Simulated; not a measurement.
C3H7AgN2Si at 9 levels of theory: results, times and hardware

C3H7AgN2Si has 14 atoms, and is taken here as neutral and with spin multiplicity 1. A run at the CCSD(T)/def2-SVP level (154 basis functions) finished in 77 s, on 4 threads of an Arm Neoverse V1, building on an earlier run.

Neighbour distances include: Ag–Si 2.42 Å, Ag–C 2.13 Å, C–N 1.36 to 1.39 Å, C–C 1.37 Å. Single points, computed with an electronic-structure code. Settings: no search from other starts. Hardware for each run: 4 threads of an Arm Neoverse V1.

Method      Basis                      Energy (hartree)  Correlation energy (hartree)  HOMO–LUMO gap (eV)  Dipole (D)  Wall time  Notes
PBE-D4      def2-TZVP (274 functions)  −664.21169        –                             3.02                10.80       4.1 s      core potential; started from an earlier run; also forces
revPBE-D4   def2-TZVP (274 functions)  −664.58910        –                             3.03                –           3.4 s      core potential; started from an earlier run
r²SCAN-D4   def2-TZVP (274 functions)  −664.51010        –                             3.36                –           7.5 s      core potential; started from an earlier run
HF          STO-3G (68 functions)      −5655.89060       –                             9.60                –           0.60 s
B3LYP-D4    def2-TZVP (274 functions)  −664.70921        –                             4.43                –           6.0 s      core potential; started from an earlier run
PBE0-D4     def2-TZVP (274 functions)  −664.22645        –                             4.80                –           6.5 s      core potential; started from an earlier run
r²SCAN0-D4  def2-TZVP (274 functions)  −664.43123        –                             5.02                –           9.5 s      core potential; started from an earlier run
MP2         def2-TZVP (274 functions)  −663.19432        −1.50603                      –                   –           6.5 s      10 frozen orbitals; core potential; started from an earlier run
CCSD(T)     def2-SVP (154 functions)   −662.58171        −1.27513                      –                   –           77 s       10 frozen orbitals; core potential; started from an earlier run

No ratio to PBE-D4/def2-TZVP is drawn for the higher levels, since the runs differ in settings.

The CCSD(T)/def2-SVP run was launched with:
    dft run in.yaml --threads 4 --pin off --events-out ev --progress --plain --max-ram 4787MiB

Times are wall-clock times, each measured once on a shared host, where other jobs can slow it. The program was a development build of December 2026, and later builds may differ in speed. Results belong to these settings; their convergence is not shown here.
